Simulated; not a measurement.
# C2H4B2: results and run times by method

C2H4B2 has 8 atoms, and is taken here with a charge of +1 and with spin multiplicity 2. A run at the CCSD(T)/def2-TZVPP level (180 basis functions) took 6.3 min, on 2 threads of an AMD EPYC 7B13 (Zen 3). Every run below took under ten minutes.

Neighbour distances: C–C 1.34 Å, B–C 1.44 to 1.56 Å, C–H 1.08 Å, B–H 1.18 to 1.20 Å. Single points, run with an electronic-structure code. Settings: unrestricted. Hardware for each run: 2 threads of an AMD EPYC 7B13 (Zen 3).

| Method | Basis | Energy (hartree) | Correlation energy (hartree) | Wall time | Notes |
| --- | --- | --- | --- | --- | --- |
| PBE-D4 | def2-TZVPP (180 functions) | −127.72181 | – | 3.7 s |  |
| r²SCAN-D4 | def2-TZVPP (180 functions) | −127.83016 | – | 7.0 s |  |
| B3LYP-D4 | def2-TZVPP (180 functions) | −127.92919 | – | 4.8 s |  |
| PBE0-D4 | def2-TZVPP (180 functions) | −127.74149 | – | 4.9 s |  |
| ωB97M-V | def2-TZVPP (180 functions) | −127.84529 | – | 22 s |  |
| B2PLYP | def2-TZVPP (180 functions) | −127.78430 | – | 10 s | 4 frozen orbitals |
| MP2 | def2-QZVPP (348 functions) | −127.56333 | −0.49263 | 29 s | 4 frozen orbitals |
| CCSD(T) | def2-TZVPP (180 functions) | −127.58771 | −0.52295 | 6.3 min | 4 frozen orbitals |

No ratio to PBE-D4/def2-TZVPP is drawn for the higher levels, because of different settings or searches for a lower state.

The CCSD(T)/def2-TZVPP run was launched with `dft run in.yaml --threads 2 --pin off --events-out ev --progress --plain --max-ram 4352MiB`.

Each time is the wall time of a single run on a shared host, where other jobs can slow it. The times of the program are those of a development build of December 2026. Unless noted, its times include a search for a lower state from other starts. The results hold for the settings shown, and need not be converged.
